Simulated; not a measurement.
# What PBEsol and r²SCAN cost for K2PtCl4

The system is a crystal of composition K2PtCl4. A relaxation of cell and atoms at the r²SCAN+rVV10 level (7 atoms, 6×6×6 k mesh) finished in 59 s, on 4 threads of an Arm Neoverse V1.

Starting cell: 7 atoms, space group I4/mmm, edges of 7.374 Å, angles of 135.5°, 135.5° and 64.7°, 27.70 Å³ per atom. Relaxation of cell and atoms, run with an electronic-structure code. Settings: plane waves to 500 eV with PAW; a 6×6×6 k mesh; no spin polarisation. r²SCAN+rVV10 took 59 s on 4 threads of an Arm Neoverse V1. Result: relaxed volume 27.89 Å³/atom, no gap.

Starting cell: 7 atoms, space group P1, edges of 8.259, 8.133 and 8.088 Å, angles of 144.3°, 144.5° and 51.6°, 26.14 Å³ per atom. Relaxation of cell and atoms, computed with an electronic-structure code. Settings: plane waves to 420 eV with PAW; a 6×6×6 k mesh; no spin polarisation. PBEsol took 2.0 min on 4 threads of an Arm Neoverse V1. Result: relaxed volume 26.58 Å³/atom, no gap.

The r²SCAN+rVV10 run was launched with `dft run input.yaml --threads 4 --pin off --max-ram 4608MiB --backend cpu --events-out ev --progress --plain --runs-dir out`.

Times are wall-clock times, each measured once on a host shared with other jobs, which makes it rough. The times of the program are those of a development build of December 2026. Results belong to these settings; their convergence is not shown here.
